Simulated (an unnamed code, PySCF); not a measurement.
# What CCSD(T) cost for C5H10S

C5H10S (SMILES SC1CCCC1) has 16 atoms, and is taken here as neutral and with spin multiplicity 1. A run at the CCSD(T)/def2-TZVPP level (337 basis functions) needed 14 s in the unnamed code, on one NVIDIA H100 GPU and 2 threads of an AMD EPYC 7R13 (Zen 3).

Neighbour distances: C–S 1.81 Å, C–C 1.52 to 1.55 Å, S–H 1.34 Å, C–H 1.09 to 1.10 Å. Single points, computed with the unnamed code.

| Method | Basis | Energy (hartree) | Correlation energy (hartree) | HOMO–LUMO gap (eV) | Wall time | Hardware | Notes |
| --- | --- | --- | --- | --- | --- | --- | --- |
| BLYP-D4 | def2-TZVPP (337 functions) | −594.73400 | – | 4.91 | 9.0 s | 1 × NVIDIA H100 + 2 threads, AMD EPYC 7R13 (Zen 3) |  |
| revPBE-D4 | def2-TZVPP (337 functions) | −594.73916 | – | 5.03 | 9.0 s | 1 × NVIDIA H100 + 2 threads, AMD EPYC 7R13 (Zen 3) |  |
| B97M-V | def2-TZVPP (337 functions) | −594.73708 | – | 5.53 | 6.0 s | 1 × NVIDIA H100 + 2 threads, AMD EPYC 7R13 (Zen 3) |  |
| r²SCAN-D3(BJ)-ATM | pcseg-2 (324 functions) | −594.68542 | – | – | 21 s | 1 × NVIDIA H100 + 2 threads, AMD EPYC 7R13 (Zen 3) |  |
| HF | def2-mTZVPP (172 functions) | −592.75566 | – | – | 2.4 s | 2 threads, AMD EPYC 7R13 (Zen 3) |  |
| HSE06-D4 | def2-TZVPP (337 functions) | −594.44261 | – | 6.35 | 9.5 s | 1 × NVIDIA H100 + 2 threads, AMD EPYC 7R13 (Zen 3) |  |
| LC-ωPBE | def2-TZVPP (337 functions) | −594.59909 | – | 12.10 | 5.5 s | 1 × NVIDIA H100 + 2 threads, AMD EPYC 7R13 (Zen 3) |  |
| PBE0-D4 | def2-TZVPP (337 functions) | −594.46337 | – | 7.13 | 7.5 s | 1 × NVIDIA H100 + 2 threads, AMD EPYC 7R13 (Zen 3) |  |
| B2PLYP | def2-TZVPP (337 functions) | −594.51160 | – | – | 9.5 s | 1 × NVIDIA H100 + 2 threads, AMD EPYC 7R13 (Zen 3) | 10 frozen orbitals |
| MP2 | def2-QZVPP (655 functions) | −593.90265 | −1.10699 | – | 14 s | 1 × NVIDIA H100 + 2 threads, AMD EPYC 7R13 (Zen 3) | 10 frozen orbitals |
| RPA@PBE | def2-TZVPP (337 functions) | −594.45016 | −1.73366 | – | 14 s | 1 × NVIDIA H100 + 2 threads, AMD EPYC 7R13 (Zen 3) | 10 frozen orbitals |
| CCSD(T) | def2-TZVPP (337 functions) | −593.92334 | −1.14787 | – | 14 s | 1 × NVIDIA H100 + 2 threads, AMD EPYC 7R13 (Zen 3) | 10 frozen orbitals |

No ratio to BLYP-D4/def2-TZVPP is drawn for the higher levels, because of different settings or a GPU on a shared host. A busy host probably lengthened several of these runs.

Another geometry was used too. Neighbour distances: C–S 1.83 Å, C–C 1.53 to 1.55 Å, S–H 1.35 Å, C–H 1.10 Å. NMR calculations, computed with PySCF 2.14.0 (with in-house routines). Settings: pcSseg-1 (159 functions); density fitting. Hardware for each run: 1 thread of an Arm Neoverse V1.

| Method | Mean C shielding (ppm) | Mean H shielding (ppm) | HOMO–LUMO gap (eV) |
| --- | --- | --- | --- |
| PBE | 144.5 | 29.29 | 5.14 |
| B3LYP | 144.2 | 29.57 | 6.80 |

The CCSD(T)/def2-TZVPP run was launched with `dft run in.yaml --threads 2 --pin off --events-out ev --progress --plain --max-ram 32768MiB --backend cuda --devices 0, --max-vram 18GiB`.

Times are wall-clock times, each measured once on a shared host, where other jobs can slow it. Other jobs may have used the GPU too. The times of the unnamed code are those of a development build of December 2026. Unless noted, its times include a search for a lower state from other starts. The results hold for the settings shown, and need not be converged.
